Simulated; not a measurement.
# The cost of calculations on Na4Li

Na4Li has 5 atoms, and is taken here as neutral and with spin multiplicity 4, which need not be its ground state. A run at the CCSD(T)/def2-TZVPP level (147 basis functions) took 2.7 min, on 4 threads of an Arm Neoverse V2, building on an earlier run. Every run below took under five minutes.

Neighbour distances: Na–Na 3.42 to 3.81 Å, Na–Li 3.21 to 3.44 Å. Single points, run with an electronic-structure code. Settings: unrestricted; no search from other starts. Each run used 4 threads of an Arm Neoverse V2.

| Method | Basis | Energy (hartree) | Correlation energy (hartree) | Wall time | Notes |
| --- | --- | --- | --- | --- | --- |
| PBE | def2-TZVP (142 functions) | −656.19720 | – | 2.5 s | started from an earlier run |
| revPBE | def2-TZVP (142 functions) | −656.52029 | – | 2.5 s | started from an earlier run |
| B97M-V | def2-TZVP (142 functions) | −656.54607 | – | 12 s | started from an earlier run |
| r²SCAN | def2-TZVP (142 functions) | −656.54913 | – | 7.5 s | started from an earlier run |
| HF | 6-31G (61 functions) | −654.81119 | – | 0.40 s |  |
| CAM-B3LYP | def2-TZVP (142 functions) | −656.60576 | – | 4.6 s | started from an earlier run |
| PBE0 | def2-TZVP (142 functions) | −656.25623 | – | 3.4 s | started from an earlier run |
| r²SCANh | def2-TZVP (142 functions) | −656.53742 | – | 8.0 s | started from an earlier run |
| B2PLYP | def2-TZVP (142 functions) | −656.37884 | – | 5.5 s | 4 frozen orbitals; started from an earlier run |
| MP2 | def2-TZVP (142 functions) | −655.59154 | −0.73337 | 2.4 s | 4 frozen orbitals; started from an earlier run |
| RPA@PBE | def2-TZVP (142 functions) | −656.00388 | −1.16882 | 4.4 s | 4 frozen orbitals; started from an earlier run |
| CCSD(T) | def2-TZVPP (147 functions) | −655.64835 | −0.78931 | 2.7 min | 4 frozen orbitals; started from an earlier run |

No ratio to PBE/def2-TZVP is drawn for the higher levels, because of different settings or a start from an earlier run. ⟨S²⟩ of the unrestricted determinant reaches 3.91, against 3.75 for a pure spin state.

The CCSD(T)/def2-TZVPP run was launched with `dft run in.yaml --threads 4 --pin off --events-out ev --progress --plain --max-ram 3916MiB`.

Each time is the wall time of a single run on a host shared with other jobs, which makes it rough. The times of the program are those of a development build of December 2026. The results hold for the settings shown, and need not be converged.
